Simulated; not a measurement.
# How long does CCSD(T) take for C4H7FS2?

C4H7FS2 (SMILES FC1SCCCS1) has 14 atoms, and is taken here as neutral and with spin multiplicity 1. A run at the CCSD(T)/def2-SVP level (141 basis functions) finished in 7.2 s, on 4 threads of an AMD EPYC 9R45 (Zen 5).

Neighbour distances: C–S 1.82 to 1.85 Å, C–F 1.38 Å, C–C 1.53 to 1.54 Å, C–H 1.10 Å. Single points, run with an electronic-structure code. Hardware for each run: 4 threads of an AMD EPYC 9R45 (Zen 5).

| Method | Basis | Energy (hartree) | Correlation energy (hartree) | Wall time | Notes |
| --- | --- | --- | --- | --- | --- |
| MP2 | def2-TZVPP (337 functions) | −1051.42935 | −1.27776 | 3.3 s | 15 frozen orbitals |
| CCSD(T) | def2-SVP (141 functions) | −1050.67895 | −1.10509 | 7.2 s | 15 frozen orbitals |

No cost ratio is given, since the runs differ in settings.

Another geometry was used too. Neighbour distances: C–S 1.81 to 1.83 Å, C–F 1.36 Å, C–C 1.52 Å, C–H 1.09 Å. Single point, computed with an electronic-structure code. Settings: def2-SVP (141 functions); no search from other starts. r²SCAN-D4 took 0.66 s on 4 threads of an AMD EPYC 9R45 (Zen 5). Result: energy −1052.22508 hartree.

The CCSD(T)/def2-SVP run was launched with `dft run input.yaml --threads 4 --pin off --max-ram 7830MiB --events-out events.jsonl --progress --plain --runs-dir runs`.

Each time is the wall time of a single run on a host shared with other jobs, which makes it rough. The program was a development build of December 2026, and later builds may differ in speed. Unless noted, its times include a search for a lower state from other starts. The results hold for the settings shown, and need not be converged.
